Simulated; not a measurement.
# What r²SCAN and HSE06 cost for Pb31SbS32

The system is a supercell of composition Pb31SbS32 with a charge of +3 per cell. A run at the HSE06 level (64 atoms, 1×1×1 shifted k mesh) took 32 s, on one NVIDIA GB200 GPU and 8 threads of an Arm Neoverse V2. Every run below took under a minute.

Cell: 64 atoms, edges of 11.800 Å, angles of 90°, 25.67 Å³ per atom. Single points with forces, populations and analysis of states, computed with an electronic-structure code. Settings: a 1×1×1 shifted k mesh; no spin polarisation; symmetry off. Each run used one NVIDIA GB200 GPU and 8 threads of an Arm Neoverse V2.

| Method | Basis | Gap (eV) | Largest force (eV/Å) | Wall time |
| --- | --- | --- | --- | --- |
| r²SCAN | PAW, 500 eV | 0.14 | 0.051 | 5.0 s |
| HSE06 | PAW, 420 eV | – | 0.055 | 32 s |

No ratio is drawn from the two times, since the runs differ in settings. At one k point in this cell, the results of HSE06 may be off.

The HSE06 run was launched with `dft run in.yaml --threads 8 --pin off --max-ram 118750MiB --runs-dir r --events-out ev --progress --plain --backend cuda --devices 0, --max-vram 170GiB`.

Times are wall-clock times, each measured once on a shared host, where other jobs can slow it. Other jobs may have used the GPU too. The times of the program are those of a development build of December 2026. Gaps lie between the cell's highest filled and lowest empty level on the k mesh. Results belong to these settings; their convergence is not shown here.
